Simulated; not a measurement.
# Timings for C3H4Se: LDA, CCSD(T) and more

C3H4Se (SMILES CC1=C[Se]1) has 8 atoms, and is taken here as neutral and with spin multiplicity 1. A run at the CCSD(T)/def2-TZVPP level (197 basis functions) needed 2.0 min, on 2 threads of an Arm Neoverse V1.

Neighbour distances: C–Se 1.98 to 2.00 Å, C–C 1.27 to 1.46 Å, C–H 1.08 to 1.09 Å. Single points, run with an electronic-structure code. Each one ran with 2 threads of an Arm Neoverse V1.

| Method | Basis | Energy (hartree) | Correlation energy (hartree) | HOMO–LUMO gap (eV) | Dipole (D) | Wall time | Notes |
| --- | --- | --- | --- | --- | --- | --- | --- |
| LDA | def2-TZVPP (197 functions) | −2513.72680 | – | 3.02 | – | 1.5 s |  |
| BLYP-D4 | def2-TZVPP (197 functions) | −2518.23811 | – | 2.98 | – | 2.6 s |  |
| B97M-V | def2-TZVPP (197 functions) | −2517.80422 | – | 3.49 | – | 12 s |  |
| r²SCAN-D4 | def2-TZVPP (197 functions) | −2518.15579 | – | 3.40 | 2.98 | 6.5 s | also forces |
| HSE06-D4 | def2-TZVPP (197 functions) | −2517.81148 | – | 4.25 | – | 3.8 s |  |
| PBE0-D4 | def2-TZVPP (197 functions) | −2517.81558 | – | 5.03 | – | 3.5 s |  |
| ωB97X-V | def2-TZVPP (197 functions) | −2517.97979 | – | 9.44 | – | 11 s |  |
| PBE-QIDH | def2-TZVPP (197 functions) | −2517.47206 | – | – | – | 7.0 s | 12 frozen orbitals |
| MP2 | def2-QZVPP (380 functions) | −2516.87380 | −1.09166 | – | – | 28 s | 12 frozen orbitals |
| RPA@PBE | def2-TZVPP (197 functions) | −2516.87550 | −1.19015 | – | – | 6.5 s | 12 frozen orbitals |
| CCSD(T) | def2-TZVPP (197 functions) | −2516.54344 | −0.81405 | – | – | 2.0 min | 12 frozen orbitals |

With matching settings and hardware, PBE-QIDH/def2-TZVPP took about 4.7 times as long as LDA/def2-TZVPP, RPA@PBE/def2-TZVPP about 4.3 times and CCSD(T)/def2-TZVPP about 81 times. No ratio to LDA/def2-TZVPP is drawn for r²SCAN-D4/def2-TZVPP or MP2/def2-QZVPP, since the runs differ in settings.

The CCSD(T)/def2-TZVPP run was launched with `dft run in.yaml --threads 2 --pin off --events-out ev --progress --plain --max-ram 4352MiB`.

Each time is the wall time of a single run on a host shared with other jobs, which makes it rough. The program was a development build of December 2026, and later builds may differ in speed. Unless noted, its times include a search for a lower state from other starts. The results hold for the settings shown, and need not be converged.
